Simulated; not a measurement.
C7H5FeN2O2 at 8 levels of theory: results, times and hardware

C7H5FeN2O2 has 17 atoms, and is taken here with a charge of +1 and with spin multiplicity 1. A run at the CCSD(T)/def2-TZVP level (416 basis functions) needed 88 s, on one NVIDIA H100 GPU and 2 threads of an AMD EPYC 7R13 (Zen 3), building on an earlier run. Every run below took under five minutes.

Neighbour distances include: Fe–N 1.85 Å, Fe–C 1.79 to 2.13 Å, C–O 1.15 Å, N–N 1.12 Å. Single points, computed with an electronic-structure code. Settings: no search from other starts.

Method     Basis                      Energy (hartree)  Correlation energy (hartree)  HOMO–LUMO gap (eV)  Wall time  Hardware                                            Notes
PBE-D4     def2-TZVP (416 functions)  −1792.70370       –                             3.06                2.6 s      1 × NVIDIA H100 + 2 threads, AMD EPYC 7R13 (Zen 3)  density fitting; started from an earlier run; also forces
r²SCAN-D4  def2-TZVP (416 functions)  −1793.21270       –                             3.49                2.5 s      1 × NVIDIA H100 + 2 threads, AMD EPYC 7R13 (Zen 3)  density fitting; started from an earlier run
HF         6-31G (136 functions)      −1788.27318       –                             11.48               5.5 s      2 threads, AMD EPYC 7R13 (Zen 3)
B3LYP-D4   6-31G (136 functions)      −1792.95957       –                             5.41                10 s       2 threads, AMD EPYC 7R13 (Zen 3)
PBE0-D4    def2-TZVP (416 functions)  −1792.64205       –                             6.05                2.8 s      1 × NVIDIA H100 + 2 threads, AMD EPYC 7R13 (Zen 3)  density fitting; started from an earlier run; also forces
PBE-QIDH   def2-TZVP (416 functions)  −1792.39098       –                             –                   2.8 s      1 × NVIDIA H100 + 2 threads, AMD EPYC 7R13 (Zen 3)  16 frozen orbitals; density fitting; started from an earlier run
RPA@PBE    def2-TZVP (416 functions)  −1792.55297       −3.91980                      –                   4.7 s      1 × NVIDIA H100 + 2 threads, AMD EPYC 7R13 (Zen 3)  16 frozen orbitals; started from an earlier run
CCSD(T)    def2-TZVP (416 functions)  −1791.60858       −2.69771                      –                   88 s       1 × NVIDIA H100 + 2 threads, AMD EPYC 7R13 (Zen 3)  16 frozen orbitals; started from an earlier run

No ratio to PBE-D4/def2-TZVP is drawn for the higher levels, because of different hardware or settings or a start from an earlier run. The T1 diagnostic reaches 0.050, so coupled cluster is less dependable here than usual.

The CCSD(T)/def2-TZVP run was launched with:
    dft run in.yaml --threads 2 --pin off --events-out ev --progress --plain --max-ram 22528MiB --backend cuda --devices 0, --max-vram 18GiB

Each time is the wall time of a single run on a host shared with other jobs, which makes it rough. Other jobs may have used the GPU too. The program was a development build of December 2026, and later builds may differ in speed. Results belong to these settings; their convergence is not shown here.
